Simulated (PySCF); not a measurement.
# What KT3 and PBE0 cost for C5H3NO

C5H3NO (SMILES N#CC1=CCC1=O) has 10 atoms, and is taken here as neutral and with spin multiplicity 1. An NMR calculation at the PBE0/pcSseg-1 level (134 basis functions) needed 12 s in PySCF, on 1 thread of an Arm Neoverse V2.

Neighbour distances: C–O 1.19 Å, C–N 1.15 Å, C–C 1.35 to 1.54 Å, C–H 1.07 to 1.09 Å. NMR calculations, computed with PySCF 2.14.0 (with in-house routines). Settings: pcSseg-1 (134 functions); density fitting. Each run used 1 thread of an Arm Neoverse V2.
- KT3: 13 s; mean C shielding 62.1 ppm, mean H shielding 26.65 ppm, HOMO–LUMO gap 3.29 eV
- PBE0 (also field gradients and fields on a grid): 12 s; mean C shielding 53.7 ppm, mean H shielding 26.50 ppm, HOMO–LUMO gap 5.54 eV

No ratio is drawn from the two times, since the runs differ in settings.

Each time is the wall time of a single run on a shared host, where other jobs can slow it. The results hold for the settings shown, and need not be converged.
